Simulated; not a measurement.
# What PBE and r²SCAN cost for LiAuCd2

The system is a crystal of composition LiAuCd2. A relaxation of cell and atoms at the r²SCAN level (4 atoms, 12×12×12 k mesh) finished in 97 s, on 1 thread of an Arm Neoverse V1. Every run below took under five minutes.

Starting cell: 4 atoms, space group Fm-3m, edges of 4.675 Å, angles of 60°, 18.06 Å³ per atom. Relaxations of cell and atoms, computed with an electronic-structure code. Settings: a 12×12×12 k mesh; no spin polarisation.

| Method | Basis | Relaxed volume (Å³/atom) | Gap (eV) | Wall time | Hardware |
| --- | --- | --- | --- | --- | --- |
| PBE | PAW, 420 eV | 18.65 | none | 52 s | 1 thread, Arm Neoverse V2 |
| r²SCAN | PAW, 500 eV | 18.03 | none | 97 s | 1 thread, Arm Neoverse V1 |

No ratio is drawn from the two times, since the runs differ in hardware and settings.

The r²SCAN run was launched with `dft run input.yaml --threads 1 --pin off --max-ram 2560MiB --backend cpu --events-out ev --progress --plain --runs-dir out`.

Each time is the wall time of a single run on a host shared with other jobs, which makes it rough. The times of the program are those of a development build of December 2026. The results hold for the settings shown, and need not be converged.
